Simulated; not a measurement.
# What B97M-V and r²SCANh cost for CH6GeOS

CH6GeOS (SMILES SC[O][GeH3]) has 10 atoms, and is taken here as neutral and with spin multiplicity 3, which need not be its ground state. A run at the r²SCANh-D3(BJ)-ATM/cc-pVTZ-DK level (221 basis functions) needed 63 s, on 4 threads of an Arm Neoverse V1. Every run below took under five minutes.

Neighbour distances include: Ge–O 1.80 Å, C–S 1.82 Å, C–O 1.39 Å, Ge–H 1.53 to 1.54 Å. Single point with forces, run with an electronic-structure code. Settings: def2-SVP (108 functions); unrestricted; density fitting. B97M-V took 54 s on 4 threads of an Arm Neoverse V1. Result: energy −2590.92219 hartree, dipole 1.08 D.

Another geometry was used too. Neighbour distances include: Ge–O 1.76 Å, C–S 1.84 Å, C–O 1.38 Å, Ge–H 1.56 to 1.58 Å. The geometry need not be a minimum. Single point, computed with an electronic-structure code. Settings: cc-pVTZ-DK (221 functions); unrestricted. r²SCANh-D3(BJ)-ATM took 63 s on 4 threads of an Arm Neoverse V1. Result: energy −2614.81802 hartree.

The r²SCANh-D3(BJ)-ATM/cc-pVTZ-DK run was launched with `dft run in.yaml --threads 4 --pin off --events-out ev --progress --plain --max-ram 10444MiB`.

Each time is the wall time of a single run on a host shared with other jobs, which makes it rough. The program was a development build of December 2026, and later builds may differ in speed. Unless noted, its times include a search for a lower state from other starts. The results hold for the settings shown, and need not be converged.
